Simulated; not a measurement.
# CH5CaGa at 2 levels of theory: results, times and hardware

CH5CaGa has 8 atoms, and is taken here as neutral and with spin multiplicity 1. A run at the r²SCAN-D4/def2-SVP level (95 basis functions) needed 2.2 s, on 2 threads of an Arm Neoverse V1. Every run below took under ten seconds.

Neighbour distances: Ga–C 2.15 Å, Ca–C 2.96 Å, Ca–H 1.77 Å, C–H 1.10 to 1.11 Å. Single points, run with an electronic-structure code. Hardware for each run: 2 threads of an Arm Neoverse V1.
- r²SCAN-D4 (def2-SVP, 95 functions; no search from other starts): 2.2 s; energy −2643.01629 hartree
- HF (STO-3G, 41 functions): 1.6 s; energy −2610.94550 hartree

No ratio is drawn from the two times, since the runs differ in settings.

The r²SCAN-D4/def2-SVP run was launched with `dft run input.yaml --threads 2 --pin off --max-ram 4350MiB --events-out events.jsonl --progress --plain --runs-dir runs`.

Each time is the wall time of a single run on a host shared with other jobs, which makes it rough. The times of the program are those of a development build of December 2026. Unless noted, its times include a search for a lower state from other starts. The results hold for the settings shown, and need not be converged.
